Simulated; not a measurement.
# Timings for SrAg2: PBE, r²SCAN and more

The system is a crystal of composition SrAg2. A relaxation of cell and atoms at the r²SCAN level (6 atoms, 10×10×10 k mesh) took 14 min, on 1 thread of an Arm Neoverse V2.

Starting cell: 6 atoms, space group Imma, edges of 6.143 Å, angles of 133.8°, 102.3° and 95.5°, 25.57 Å³ per atom. Relaxations of cell and atoms, computed with an electronic-structure code. Settings: a 10×10×10 k mesh; no spin polarisation.

| Method | Basis | Relaxed volume (Å³/atom) | Gap (eV) | Wall time | Hardware | Notes |
| --- | --- | --- | --- | --- | --- | --- |
| PBE | PAW, 420 eV | 26.32 | none | 2.6 min | 1 thread, AMD EPYC 9R45 (Zen 5) | also fields on a grid |
| PBEsol | PAW, 420 eV | 24.52 | none | 8.5 min | 1 thread, Arm Neoverse V1 | also fields on a grid |
| r²SCAN | PAW, 500 eV | 25.53 | none | 14 min | 1 thread, Arm Neoverse V2 |  |

No ratio to PBE is drawn for r²SCAN, since the runs differ in hardware and settings.

The r²SCAN run was launched with `dft run input.yaml --threads 1 --pin off --max-ram 3072MiB --backend cpu --events-out ev --progress --plain --runs-dir out`.

Times are wall-clock times, each measured once on a host shared with other jobs, which makes it rough. The program was a development build of December 2026, and later builds may differ in speed. Results belong to these settings; their convergence is not shown here.
